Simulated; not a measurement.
# Cd5O5 at 3 levels of theory: results, times and hardware

Cd5O5 has 10 atoms, and is taken here with a charge of −1 and with spin multiplicity 2. A run at the HSE06-D4/def2-SVP level (225 basis functions) needed 12 s, on 4 threads of an Intel Xeon 6975P-C (Granite Rapids), building on an earlier run. Every run below took under a minute.

Neighbour distances: Cd–Cd 2.69 to 3.12 Å, Cd–O 1.98 to 2.48 Å, O–O 1.39 to 1.43 Å. Single points, run with an electronic-structure code. Settings: def2-SVP (225 functions); unrestricted; no search from other starts; core potential. Each one ran with 4 threads of an Intel Xeon 6975P-C (Granite Rapids).
- PBE-D4 (started from an earlier run): 5.5 s; energy −1214.09428 hartree
- HSE06-D4 (started from an earlier run): 12 s; energy −1213.95981 hartree
- PBE0-D4: 12 s; energy −1213.97951 hartree

No ratio to PBE-D4 is drawn for HSE06-D4 or PBE0-D4, because of different settings or a start from an earlier run.

The HSE06-D4 run was launched with `dft run in.yaml --threads 4 --pin off --events-out ev --progress --plain --max-ram 4787MiB`.

Each time is the wall time of a single run on a host shared with other jobs, which makes it rough. The times of the program are those of a development build of December 2026. The results hold for the settings shown, and need not be converged.
